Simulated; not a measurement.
What HF and r²SCAN cost for Si3HClF

Si3HClF (SMILES F[Si][SiH]=[Si]Cl) has 6 atoms, and is taken here as neutral and with spin multiplicity 2. A run at the r²SCAN-D4/def2-SVP level (91 basis functions) needed 3.3 s, on 2 threads of an Intel Xeon 6975P-C (Granite Rapids). Every run below took under ten seconds.

Neighbour distances: Si–Cl 2.15 Å, Si–Si 2.26 to 2.27 Å, Si–F 1.67 Å, Si–H 1.51 Å. Single points, computed with an electronic-structure code. Settings: unrestricted. Hardware for each run: 2 threads of an Intel Xeon 6975P-C (Granite Rapids).

Method     Basis                    Energy (hartree)  Wall time  Notes
r²SCAN-D4  def2-SVP (91 functions)  −1428.44444       3.3 s      no search from other starts
HF         STO-3G (42 functions)    −1409.95131       0.83 s

No ratio is drawn from the two times, since the runs differ in settings.

The r²SCAN-D4/def2-SVP run was launched with:
    dft run input.yaml --threads 2 --pin off --max-ram 4350MiB --events-out events.jsonl --progress --plain --runs-dir runs

Times are wall-clock times, each measured once on a host shared with other jobs, which makes it rough. The times of the program are those of a development build of December 2026. Unless noted, its times include a search for a lower state from other starts. Results belong to these settings; their convergence is not shown here.
